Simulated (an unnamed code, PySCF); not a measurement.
Timings for SiH3O3: PBE, CCSD(T) and more

SiH3O3 has 7 atoms, and is taken here as neutral and with spin multiplicity 2. A run at the CCSD(T)/def2-QZVPP level (323 basis functions) took 21 s in the unnamed code, on one NVIDIA H100 GPU and 2 threads of an AMD EPYC 7R13 (Zen 3).

Neighbour distances: Si–O 1.66 Å, O–H 0.97 Å. Single points, run with the unnamed code. Settings: def2-SVP (75 functions); unrestricted. Each run used 8 threads of an AMD EPYC 9R45 (Zen 5).

Method   Energy (hartree)  Correlation energy (hartree)  Wall time  Notes
BLYP     −516.73595        –                             0.20 s
PBE      −516.39224        –                             0.18 s
r²SCAN   −516.64652        –                             0.34 s
HF       −515.08854        –                             0.14 s
B3LYP    −516.79475        –                             0.24 s
PBE0-D4  −516.42219        –                             0.24 s
ωB97M-V  −516.68998        –                             0.74 s
B2PLYP   −516.45904        –                             0.28 s     8 frozen orbitals
MP2      −515.72584        −0.63730                      0.12 s     8 frozen orbitals
RPA@PBE  −516.01164        −0.96702                      0.32 s     8 frozen orbitals
CCSD(T)  −515.75836        −0.66982                      0.92 s     8 frozen orbitals

No ratio to PBE is drawn for the higher levels, because of different settings or searches for a lower state. MP2 gives 95 % of the correlation energy of CCSD(T).

Another geometry was used too. Neighbour distances: Si–O 1.64 Å, O–H 0.96 Å. Single points, run with PySCF 2.14.0. Settings: unrestricted; density fitting. Hardware for each run: 2 threads of an Intel Xeon 6975P-C (Granite Rapids).

Method     Basis                       Energy (hartree)  Correlation energy (hartree)  Dipole (D)  Notes
PBE-D4     def2-TZVPP (177 functions)  −516.80625        –                             1.27
r²SCAN-D4  def2-TZVPP (177 functions)  −517.05987        –                             1.36
PBE0-D4    def2-TZVPP (177 functions)  −516.83039        –                             1.46
B2PLYP     def2-TZVPP (177 functions)  −516.92953        –                             –           8 frozen orbitals
MP2        def2-TZVPP (177 functions)  −516.32336        −0.81731                      –           8 frozen orbitals
CCSD(T)    def2-TZVP (148 functions)   −516.34784        −0.84683                      –           8 frozen orbitals

Another geometry was used too. Neighbour distances: Si–O 1.66 Å, O–H 0.96 Å. Single points, run with the unnamed code. Settings: unrestricted.

Method   Basis                       Energy (hartree)  Dipole (D)  Wall time  Hardware                                            Notes
PBE-D4   def2-TZVPP (177 functions)  −516.80697        1.43        1.5 s      8 threads, AMD EPYC 7R43 (Zen 3)                    also forces
CCSD(T)  def2-QZVPP (323 functions)  −516.44937        –           21 s       1 × NVIDIA H100 + 2 threads, AMD EPYC 7R13 (Zen 3)

No ratio is drawn from the two times, since the runs differ in hardware and settings.

The CCSD(T)/def2-TZVP run was launched with:
    python input.py

Times are wall-clock times, each measured once on a host shared with other jobs, which makes it rough. Other jobs may have used the GPU too. The times of the unnamed code are those of a development build of December 2026. Unless noted, its times include a search for a lower state from other starts. The results hold for the settings shown, and need not be converged.
